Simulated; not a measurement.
# C2H5ClO2 at 11 levels of theory: results, times and hardware

C2H5ClO2 (SMILES COC(O)Cl) has 10 atoms, and is taken here as neutral and with spin multiplicity 1. A run at the CCSD(T)/def2-TZVPP level (236 basis functions) took 1.8 min, on 4 threads of an Arm Neoverse V2. Every run below took under five minutes.

Neighbour distances: C–Cl 1.80 Å, C–O 1.37 to 1.42 Å, O–H 0.97 Å, C–H 1.09 to 1.10 Å. Single points, run with an electronic-structure code. Each run used 4 threads of an Arm Neoverse V2.

| Method | Basis | Energy (hartree) | Correlation energy (hartree) | HOMO–LUMO gap (eV) | Dipole (D) | Wall time | Notes |
| --- | --- | --- | --- | --- | --- | --- | --- |
| BLYP-D4 | def2-TZVPP (236 functions) | −689.91557 | – | 6.34 | – | 1.5 s |  |
| revPBE-D4 | def2-TZVPP (236 functions) | −689.83476 | – | 6.41 | – | 1.4 s |  |
| B97M-V | def2-TZVPP (236 functions) | −689.80234 | – | 7.23 | – | 6.5 s |  |
| r²SCAN-D4 | def2-TZVPP (236 functions) | −689.81932 | – | 7.07 | 2.30 | 3.2 s | also forces |
| HSE06-D4 | def2-TZVPP (236 functions) | −689.55011 | – | 8.32 | – | 2.2 s |  |
| PBE0-D4 | def2-TZVPP (236 functions) | −689.56944 | – | 9.11 | – | 2.0 s |  |
| r²SCANh-D4 | def2-TZVPP (236 functions) | −689.80496 | – | 8.09 | – | 3.6 s |  |
| PBE-QIDH | def2-TZVPP (236 functions) | −689.44847 | – | – | – | 3.9 s | 9 frozen orbitals |
| MP2 | def2-QZVPP (448 functions) | −689.08060 | −1.08975 | – | – | 15 s | 9 frozen orbitals |
| RPA@PBE | def2-TZVPP (236 functions) | −689.50958 | −1.60173 | – | – | 3.8 s | 9 frozen orbitals |
| CCSD(T) | def2-TZVPP (236 functions) | −689.05431 | −1.08689 | – | – | 1.8 min | 9 frozen orbitals |

At the same numerical settings on the same kind of machine, PBE-QIDH/def2-TZVPP took about 2.6 times as long as BLYP-D4/def2-TZVPP, RPA@PBE/def2-TZVPP about 2.5 times and CCSD(T)/def2-TZVPP about 71 times. No ratio to BLYP-D4/def2-TZVPP is drawn for r²SCAN-D4/def2-TZVPP or MP2/def2-QZVPP, since the runs differ in settings.

The CCSD(T)/def2-TZVPP run was launched with `dft run in.yaml --threads 4 --pin off --events-out ev --progress --plain --max-ram 10444MiB`.

Times are wall-clock times, each measured once on a shared host, where other jobs can slow it. The times of the program are those of a development build of December 2026. Unless noted, its times include a search for a lower state from other starts. Results belong to these settings; their convergence is not shown here.
